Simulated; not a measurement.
# The cost of calculations on C5H4N2

C5H4N2 (SMILES N#Cc1ccc[nH]1) has 11 atoms, and is taken here as neutral and with spin multiplicity 3, which need not be its ground state. A run at the BHLYP/6-31++G** level (150 basis functions) needed 6.5 s, on 4 threads of an Arm Neoverse V1. Every run below took under ten seconds.

Neighbour distances: C–N 1.15 to 1.37 Å, C–C 1.38 to 1.41 Å, N–H 1.00 Å, C–H 1.08 Å. Single point, computed with an electronic-structure code. Settings: 6-31++G** (150 functions); restricted open-shell. BHLYP took 6.5 s on 4 threads of an Arm Neoverse V1. Result: energy −302.10700 hartree.

Another geometry was used too. Neighbour distances: C–N 1.15 to 1.37 Å, C–C 1.37 to 1.40 Å, N–H 1.01 Å, C–H 1.07 Å. Single point, computed with an electronic-structure code. Settings: def2-SVP (118 functions); unrestricted; no search from other starts. r²SCAN-D4 took 5.7 s on 2 threads of an Arm Neoverse V1. Result: energy −301.88803 hartree.

The BHLYP/6-31++G** run was launched with `dft run in.yaml --threads 4 --pin off --events-out ev --progress --plain --max-ram 10444MiB`.

Times are wall-clock times, each measured once on a shared host, where other jobs can slow it. The times of the program are those of a development build of December 2026. Unless noted, its times include a search for a lower state from other starts. Results belong to these settings; their convergence is not shown here.
